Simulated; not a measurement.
# What PBE and CCSD(T) cost for C2H8AlNS

C2H8AlNS has 13 atoms, and is taken here as neutral and with spin multiplicity 1. A run at the CCSD(T)/def2-TZVPP level (289 basis functions) took 3.5 min, on 4 threads of an Arm Neoverse V2. Every run below took under five minutes.

Neighbour distances include: Al–S 2.25 Å, Al–C 2.07 Å, C–N 1.29 Å, C–C 1.48 Å. Single points, computed with an electronic-structure code. Hardware for each run: 4 threads of an Arm Neoverse V2.

| Method | Basis | Energy (hartree) | Correlation energy (hartree) | HOMO–LUMO gap (eV) | Dipole (D) | Wall time | Notes |
| --- | --- | --- | --- | --- | --- | --- | --- |
| PBE-D4 | def2-TZVPP (289 functions) | −776.00651 | – | 2.37 | 6.94 | 2.9 s | also forces |
| r²SCAN-D4 | def2-TZVPP (289 functions) | −776.35652 | – | 2.84 | 7.12 | 5.5 s | also forces |
| PBE0-D4 | def2-TZVPP (289 functions) | −776.07949 | – | 4.57 | – | 3.6 s |  |
| ωB97M-V | def2-TZVPP (289 functions) | −776.37837 | – | 8.96 | 7.34 | 13 s | also forces |
| ωB97X-V | def2-TZVPP (289 functions) | −776.35004 | – | 9.20 | – | 9.0 s |  |
| B2PLYP | def2-TZVPP (289 functions) | −776.12202 | – | – | – | 6.5 s | 13 frozen orbitals |
| MP2 | def2-QZVPP (551 functions) | −775.28074 | −0.86599 | – | – | 28 s | 13 frozen orbitals |
| CCSD(T) | def2-TZVPP (289 functions) | −775.29552 | −0.90556 | – | – | 3.5 min | 13 frozen orbitals |

At the same numerical settings on the same kind of machine, r²SCAN-D4/def2-TZVPP took about 1.9 times as long as PBE-D4/def2-TZVPP, and ωB97M-V/def2-TZVPP about 4.5 times. No ratio to PBE-D4/def2-TZVPP is drawn for the other higher levels, since the runs differ in settings.

The CCSD(T)/def2-TZVPP run was launched with `dft run in.yaml --threads 4 --pin off --events-out ev --progress --plain --max-ram 10444MiB`.

Times are wall-clock times, each measured once on a shared host, where other jobs can slow it. The times of the program are those of a development build of December 2026. Unless noted, its times include a search for a lower state from other starts. The results hold for the settings shown, and need not be converged.
